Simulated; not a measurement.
# How long does CCSD(T) take for BNH3O2F?

BNH3O2F (SMILES ONB(O)F) has 8 atoms, and is taken here as neutral and with spin multiplicity 1. A run at the CCSD(T)/def2-SVP level (85 basis functions) needed 17 s, on 1 thread of an AMD EPYC (Zen 3). Every run below took under a minute.

Neighbour distances include: N–O 1.40 Å, B–F 1.35 Å, B–O 1.36 Å, B–N 1.41 Å. Single points, run with an electronic-structure code. Hardware for each run: 1 thread of an AMD EPYC (Zen 3).

| Method | Basis | Energy (hartree) | Correlation energy (hartree) | Wall time | Notes |
| --- | --- | --- | --- | --- | --- |
| MP2 | def2-TZVPP (197 functions) | −331.31685 | −1.02765 | 12 s | 5 frozen orbitals |
| CCSD(T) | def2-SVP (85 functions) | −330.72517 | −0.84341 | 17 s | 5 frozen orbitals |

No ratio is drawn from the two times, since the runs differ in settings.

Another geometry was used too. Neighbour distances include: N–O 1.42 Å, B–F 1.36 Å, B–O 1.35 Å, B–N 1.39 Å. Single point, run with an electronic-structure code. Settings: def2-SVP (85 functions); no search from other starts. r²SCAN-D4 took 4.2 s on 1 thread of an AMD EPYC (Zen 3). Result: energy −331.36908 hartree.

The CCSD(T)/def2-SVP run was launched with `dft run input.yaml --threads 1 --pin off --max-ram 2610MiB --events-out events.jsonl --progress --plain --runs-dir runs`.

Times are wall-clock times, each measured once on a shared host, where other jobs can slow it. The program was a development build of December 2026, and later builds may differ in speed. Unless noted, its times include a search for a lower state from other starts. Results belong to these settings; their convergence is not shown here.
